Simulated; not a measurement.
# C5H9BOSi: results and run times by method

C5H9BOSi (SMILES BC1=CC(OC)=C[SiH2]1) has 17 atoms, and is taken here as neutral and with spin multiplicity 1. A run at the CCSD(T)/def2-SVP level (161 basis functions) finished in 2.4 min, on 2 threads of an Intel Xeon at 2.5 GHz (Skylake/Cascade Lake). Every run below took under five minutes.

Neighbour distances include: Si–C 1.86 to 1.88 Å, C–O 1.34 to 1.40 Å, C–C 1.36 to 1.48 Å, B–C 1.53 Å. Single points, computed with an electronic-structure code. Each one ran with 2 threads of an Intel Xeon at 2.5 GHz (Skylake/Cascade Lake).

| Method | Basis | Energy (hartree) | Correlation energy (hartree) | Wall time | Notes |
| --- | --- | --- | --- | --- | --- |
| MP2 | def2-TZVPP (385 functions) | −584.37980 | −1.25053 | 65 s | 12 frozen orbitals |
| CCSD(T) | def2-SVP (161 functions) | −583.82533 | −1.12975 | 2.4 min | 12 frozen orbitals |

No cost ratio is given, since the runs differ in settings.

Another geometry was used too. Neighbour distances include: Si–C 1.87 to 1.90 Å, C–O 1.36 to 1.41 Å, C–C 1.35 to 1.45 Å, B–C 1.53 Å. Single point, computed with an electronic-structure code. Settings: def2-SVP (161 functions); no search from other starts. r²SCAN-D4 took 9.6 s on 2 threads of an Intel Xeon at 2.5 GHz (Skylake/Cascade Lake). Result: energy −584.93431 hartree, HOMO–LUMO gap 2.50 eV.

The CCSD(T)/def2-SVP run was launched with `dft run input.yaml --threads 2 --pin off --max-ram 5220MiB --events-out events.jsonl --progress --plain --runs-dir runs`.

Times are wall-clock times, each measured once on a shared host, where other jobs can slow it. The times of the program are those of a development build of December 2026. Unless noted, its times include a search for a lower state from other starts. The results hold for the settings shown, and need not be converged.
